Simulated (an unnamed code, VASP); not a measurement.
# Timings for K3Al: r²SCAN

The system is a crystal of composition K3Al. A relaxation of cell and atoms at the r²SCAN level (4 atoms, 10×10×10 k mesh) finished in 1.8 min in the unnamed code, on 2 threads of an Arm Neoverse V2.

Starting cell: 4 atoms, space group I4/mmm, edges of 6.894 Å, angles of 131.5°, 131.5° and 71°, 44.94 Å³ per atom. Relaxation of cell and atoms, run with the unnamed code. Settings: plane waves to 500 eV with PAW; a 10×10×10 k mesh; no spin polarisation. r²SCAN took 1.8 min on 2 threads of an Arm Neoverse V2. Result: relaxed volume 45.37 Å³/atom, no gap.

Another cell: 4 atoms, space group I4/mmm, edges of 7.014 Å, angles of 130.6°, 130.6° and 72.5°, 48.62 Å³ per atom. Single point with forces, stress and fields on a grid, run with VASP 6.6.1. Settings: plane waves to 520 eV with PAW (Al, K_sv); a 10×10×10 k mesh; no spin polarisation; PBEsol. Result: no gap, pressure −0.6 GPa.

The r²SCAN run was launched with `dft run input.yaml --threads 2 --pin off --max-ram 5120MiB --backend cpu --events-out ev --progress --plain --runs-dir out`.

Each time is the wall time of a single run on a shared host, where other jobs can slow it. The unnamed code was a development build of December 2026, and later builds may differ in speed. Results belong to these settings; their convergence is not shown here.
